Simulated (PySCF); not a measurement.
# How long does G₀W₀@BLYP take for CH5AsBN?

CH5AsBN (SMILES N#C[BH2-][AsH3+]) has 9 atoms, and is taken here as neutral and with spin multiplicity 1. A run at the G₀W₀@BLYP/cc-pVDZ level (94 basis functions) finished in 16 s in PySCF, on 1 thread of an Arm Neoverse V1.

Neighbour distances include: B–As 2.08 Å, C–N 1.15 Å, B–C 1.55 Å, As–H 1.48 to 1.49 Å. Single point, computed with PySCF 2.14.0. Settings: cc-pVDZ (94 functions). G₀W₀@BLYP took 16 s on 1 thread of an Arm Neoverse V1. Result: HOMO–LUMO gap 11.90 eV.

The GW gap is that between quasiparticle levels.

Neighbour distances include: B–As 2.08 Å, C–N 1.15 Å, B–C 1.55 Å, As–H 1.48 to 1.49 Å. TDDFT calculation with polarisability, run with PySCF 2.14.0 (with in-house routines). Settings: def2-SVPD (138 functions); density fitting. PBE0 (6 singlets and 2 triplets) took 7.3 s on 1 thread of an Intel Xeon 6975P-C (Granite Rapids). Result: lowest singlet excitation 6.36 eV, HOMO–LUMO gap 7.85 eV.

The G₀W₀@BLYP/cc-pVDZ run was launched with `OMP_NUM_THREADS=1 python calc.py`.

Times are wall-clock times, each measured once on a host shared with other jobs, which makes it rough. The results hold for the settings shown, and need not be converged.
